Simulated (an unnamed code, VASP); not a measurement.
How long does HSE06 take for MoTe2?

The system is a crystal of composition MoTe2. A run at the HSE06 level (6 atoms, 4×6×2 k mesh) needed 12 min in the unnamed code, on one NVIDIA H100 GPU and 2 threads of an AMD EPYC 7R13 (Zen 3).

Cell: 6 atoms, space group P2_1/m, edges of 6.362, 3.480 and 36.176 Å, angles of 90°, 90.1° and 90°, 133.49 Å³ per atom. Single points with forces and stress, run with the unnamed code. Settings: no spin polarisation.

Method  Basis        k mesh         Gap (eV)  Pressure (GPa)  Largest force (eV/Å)  Wall time  Hardware                                             Notes
PBE     PAW, 420 eV  6×10×1         none      0.1             0.253                 91 s       1 thread, Intel Xeon Platinum 8259CL (Cascade Lake)
r²SCAN  PAW, 500 eV  6×8×1 shifted  0.10      0.0             0.096                 42 s       1 thread, Intel Xeon 6975P-C (Granite Rapids)
HSE06   PAW, 420 eV  4×6×2          none      –               0.365                 12 min     1 × NVIDIA H100 + 2 threads, AMD EPYC 7R13 (Zen 3)   also bands on a path
PBE0    PAW, 420 eV  4×6×2          none      –               0.364                 8.5 min    1 × NVIDIA H100 + 2 threads, AMD EPYC 7R13 (Zen 3)

No ratio to PBE is drawn for r²SCAN, HSE06 or PBE0, since the runs differ in hardware and settings.

The cell is the same as above. Single points with forces and stress, run with VASP 6.6.1. Settings: plane waves to 520 eV with PAW (Mo_sv, Te); no spin polarisation.

Method  k mesh  Gap (eV)  Largest force (eV/Å)  Hardware                                                 Notes
PBE     3×6×1   none      0.275                 1 MPI rank, Intel Xeon Platinum 8488C (Sapphire Rapids)
r²SCAN  4×6×1   none      0.059                 1 MPI rank, Intel Xeon Platinum 8375C (Ice Lake)
PBE0    3×5×1   none      0.369                 4 MPI ranks, AMD EPYC 7R43 (Zen 3)                       PRECFOCK = Fast

The starting cell is the same as above. Relaxations of cell and atoms, computed with the unnamed code. Settings: a 6×10×1 k mesh; no spin polarisation.

Method  Basis        Relaxed volume (Å³/atom)  Gap (eV)  Wall time  Hardware                                               Notes
PBE     PAW, 420 eV  133.09                    none      6.3 min    1 thread, Arm Neoverse V1
r²SCAN  PAW, 500 eV  133.32                    none      13 min     1 thread, Intel Xeon Platinum 8488C (Sapphire Rapids)  also fields on a grid

No ratio is drawn from the two times, since the runs differ in hardware and settings.

The r²SCAN (unnamed code, relaxation) run was launched with:
    dft run input.yaml --threads 1 --pin off --max-ram 2560MiB --backend cpu --events-out ev --progress --plain --runs-dir out

Each time is the wall time of a single run on a shared host, where other jobs can slow it. Other jobs may have used the GPU too. The times of the unnamed code are those of a development build of December 2026. Gaps are read on the k mesh, which can miss the band edges. The results hold for the settings shown, and need not be converged.
